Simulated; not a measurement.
# C5H7BF2: results and run times by method

C5H7BF2 (SMILES CC1=CCC1B(F)F) has 15 atoms, and is taken here as neutral and with spin multiplicity 1. A run at the r²SCAN-D4/def2-SVP level (147 basis functions) finished in 1.0 s, on 4 threads of an Intel Xeon Platinum 8488C (Sapphire Rapids). Every run below took under ten seconds.

Neighbour distances: B–F 1.32 Å, C–C 1.33 to 1.57 Å, B–C 1.58 Å, C–H 1.07 to 1.09 Å. Single points, computed with an electronic-structure code. Each one ran with 4 threads of an Intel Xeon Platinum 8488C (Sapphire Rapids).
- r²SCAN-D4 (def2-SVP, 147 functions; no search from other starts): 1.0 s; energy −418.82671 hartree
- HF (STO-3G, 47 functions): 0.18 s; energy −411.63140 hartree

No cost ratio is given, since the runs differ in settings.

The r²SCAN-D4/def2-SVP run was launched with `dft run input.yaml --threads 4 --pin off --max-ram 7830MiB --events-out events.jsonl --progress --plain --runs-dir runs`.

Each time is the wall time of a single run on a host shared with other jobs, which makes it rough. The program was a development build of December 2026, and later builds may differ in speed. Unless noted, its times include a search for a lower state from other starts. Results belong to these settings; their convergence is not shown here.
